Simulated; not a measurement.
# Timings for C3H4ClCuN2: PBE, PBE0 and more

C3H4ClCuN2 has 11 atoms, and is taken here as neutral and with spin multiplicity 3, which need not be its ground state. A run at the PBE0-D4/def2-TZVP level (261 basis functions) finished in 34 s, on 4 threads of an Intel Xeon at 2.6 GHz. Every run below took under a minute.

Neighbour distances include: Cu–Cl 2.12 Å, Cu–C 1.89 Å, C–N 1.36 to 1.38 Å, C–C 1.36 Å. Single points, run with an electronic-structure code. Settings: def2-TZVP (261 functions); unrestricted; no search from other starts. Hardware for each run: 4 threads of an Intel Xeon at 2.6 GHz.

| Method | Energy (hartree) | Wall time | Notes |
| --- | --- | --- | --- |
| PBE-D4 | −2326.29826 | 9.0 s | started from an earlier run |
| r²SCAN-D4 | −2326.82335 | 30 s | started from an earlier run |
| PBE0-D4 | −2326.32641 | 34 s |  |

No ratio to PBE-D4 is drawn for r²SCAN-D4 or PBE0-D4, because of different settings or a start from an earlier run.

The PBE0-D4 run was launched with `dft run in.yaml --threads 4 --pin off --events-out ev --progress --plain --max-ram 4787MiB`.

Times are wall-clock times, each measured once on a shared host, where other jobs can slow it. The program was a development build of December 2026, and later builds may differ in speed. Results belong to these settings; their convergence is not shown here.
